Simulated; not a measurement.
Timings for GeSiOCl: HF and r²SCAN

GeSiOCl (SMILES [O]=[Ge]=[Si+]Cl) has 4 atoms, and is taken here with a charge of +1 and with spin multiplicity 1. A run at the r²SCAN-D4/def2-SVP level (82 basis functions) took 0.70 s, on 2 threads of an Intel Xeon 6975P-C (Granite Rapids). Every run below took under ten seconds.

Neighbour distances: Ge–Si 2.73 Å, Ge–O 1.57 Å, Si–Cl 1.94 Å. Single points, computed with an electronic-structure code. Each one ran with 2 threads of an Intel Xeon 6975P-C (Granite Rapids).

Method     Basis                    Energy (hartree)  HOMO–LUMO gap (eV)  Wall time  Notes
r²SCAN-D4  def2-SVP (82 functions)  −2900.95656       2.72                0.70 s     no search from other starts
HF         STO-3G (41 functions)    −2865.57335       –                   0.16 s

No ratio is drawn from the two times, since the runs differ in settings.

The r²SCAN-D4/def2-SVP run was launched with:
    dft run input.yaml --threads 2 --pin off --max-ram 4350MiB --events-out events.jsonl --progress --plain --runs-dir runs

Each time is the wall time of a single run on a shared host, where other jobs can slow it. The program was a development build of December 2026, and later builds may differ in speed. Unless noted, its times include a search for a lower state from other starts. Results belong to these settings; their convergence is not shown here.
